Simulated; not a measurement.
# How long does B3LYP take for Si4Cl2?

Si4Cl2 has 6 atoms, and is taken here with a charge of +1 and with spin multiplicity 2. A run at the B3LYP-D4/def2-TZVP level (222 basis functions) took 25 s, on 4 threads of an Arm Neoverse N1, building on an earlier run. Every run below took under a minute.

Neighbour distances: Si–Cl 2.44 to 2.45 Å, Si–Si 2.37 to 2.64 Å. Single points, computed with an electronic-structure code. Settings: def2-TZVP (222 functions); unrestricted; no search from other starts. Each run used 4 threads of an Arm Neoverse N1.
- PBE-D4 (started from an earlier run): 10 s; energy −2077.22634 hartree
- B3LYP-D4 (started from an earlier run): 25 s; energy −2078.25806 hartree
- PBE0-D4: 33 s; energy −2077.37452 hartree

No ratio to PBE-D4 is drawn for B3LYP-D4 or PBE0-D4, because of different settings or a start from an earlier run.

The B3LYP-D4 run was launched with `dft run in.yaml --threads 4 --pin off --events-out ev --progress --plain --max-ram 4787MiB`.

Each time is the wall time of a single run on a shared host, where other jobs can slow it. The program was a development build of December 2026, and later builds may differ in speed. The results hold for the settings shown, and need not be converged.
